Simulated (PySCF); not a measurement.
How long does PBE0 take for C5H8F2N?

C5H8F2N (SMILES C[N+]#CCC(C)(F)F) has 16 atoms, and is taken here with a charge of +1 and with spin multiplicity 1. An NMR calculation at the PBE0/pcSseg-1 level (176 basis functions) needed 21 s in PySCF, on 1 thread of an Arm Neoverse V1. Every run below took under a minute.

Neighbour distances: C–F 1.36 Å, C–N 1.15 to 1.37 Å, C–C 1.41 to 1.57 Å, C–H 1.09 to 1.10 Å. NMR calculations with field gradients, computed with PySCF 2.14.0 (with in-house routines). Settings: density fitting.

Method  Basis                     Mean C shielding (ppm)  Mean H shielding (ppm)  HOMO–LUMO gap (eV)  Wall time  Hardware
revPBE  def2-SVP (152 functions)  131.0                   28.71                   5.21                25 s       1 thread, Intel Xeon Platinum 8488C (Sapphire Rapids)
PBE0    pcSseg-1 (176 functions)  121.4                   28.36                   8.03                21 s       1 thread, Arm Neoverse V1

No ratio is drawn from the two times, since the runs differ in hardware and settings.

Each time is the wall time of a single run on a host shared with other jobs, which makes it rough. The results hold for the settings shown, and need not be converged.
